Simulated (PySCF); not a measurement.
# C5H5F2NO2: results and run times by method

C5H5F2NO2 (SMILES COC(=O)CC(F)(F)C#N) has 15 atoms, and is taken here as neutral and with spin multiplicity 1. An NMR calculation at the HSE06/pcSseg-1 level (195 basis functions) finished in 55 s in PySCF, on 1 thread of an Arm Neoverse V1. Every run below took under a minute.

Neighbour distances include: C–F 1.36 to 1.37 Å, C–O 1.20 to 1.43 Å, C–N 1.14 Å, C–C 1.47 to 1.53 Å. NMR calculations, computed with PySCF 2.14.0 (with in-house routines). Settings: pcSseg-1 (195 functions); density fitting. Each run used 1 thread of an Arm Neoverse V1.

| Method | Mean C shielding (ppm) | Mean H shielding (ppm) | HOMO–LUMO gap (eV) | Wall time | Notes |
| --- | --- | --- | --- | --- | --- |
| KT2 | 87.4 | 27.67 | 5.60 | 24 s | continuum solvent, acetone; also field gradients |
| HSE06 | 84.9 | 28.04 | 7.53 | 55 s |  |

No cost ratio is given, since the runs differ in settings.

Times are wall-clock times, each measured once on a shared host, where other jobs can slow it. The results hold for the settings shown, and need not be converged.
